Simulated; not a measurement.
# What PBE and CCSD(T) cost for C2H7BSeSi

C2H7BSeSi (SMILES C=C([SeH])B[SiH3]) has 12 atoms, and is taken here as neutral and with spin multiplicity 1. A run at the CCSD(T)/def2-TZVPP level (281 basis functions) took 7.9 min, on 4 threads of an Arm Neoverse V1.

Neighbour distances include: C–Se 1.91 Å, B–Si 2.01 Å, C–C 1.34 Å, B–C 1.54 Å. Single points, run with an electronic-structure code. Hardware for each run: 4 threads of an Arm Neoverse V1.

| Method | Basis | Energy (hartree) | Correlation energy (hartree) | HOMO–LUMO gap (eV) | Dipole (D) | Wall time | Notes |
| --- | --- | --- | --- | --- | --- | --- | --- |
| PBE-D4 | def2-TZVPP (281 functions) | −2795.64895 | – | 2.01 | 1.02 | 4.8 s | also forces |
| r²SCAN-D4 | def2-TZVPP (281 functions) | −2796.20227 | – | 2.39 | 1.06 | 9.0 s | also forces |
| PBE0-D4 | def2-TZVPP (281 functions) | −2795.77145 | – | 3.90 | – | 6.0 s |  |
| ωB97M-V | def2-TZVPP (281 functions) | −2796.08550 | – | 7.97 | 1.18 | 21 s | also forces |
| ωB97X-V | def2-TZVPP (281 functions) | −2796.01093 | – | 8.24 | – | 15 s |  |
| B2PLYP | def2-TZVPP (281 functions) | −2795.70306 | – | – | – | 12 s | 17 frozen orbitals |
| MP2 | def2-QZVPP (540 functions) | −2794.48675 | −1.16197 | – | – | 61 s | 17 frozen orbitals |
| CCSD(T) | def2-TZVPP (281 functions) | −2794.17934 | −0.91539 | – | – | 7.9 min | 17 frozen orbitals |

At the same numerical settings on the same kind of machine, r²SCAN-D4/def2-TZVPP took about 1.9 times as long as PBE-D4/def2-TZVPP, and ωB97M-V/def2-TZVPP about 4.4 times. No ratio to PBE-D4/def2-TZVPP is drawn for the other higher levels, since the runs differ in settings.

The CCSD(T)/def2-TZVPP run was launched with `dft run in.yaml --threads 4 --pin off --events-out ev --progress --plain --max-ram 10444MiB`.

Each time is the wall time of a single run on a host shared with other jobs, which makes it rough. The times of the program are those of a development build of December 2026. Unless noted, its times include a search for a lower state from other starts. The results hold for the settings shown, and need not be converged.
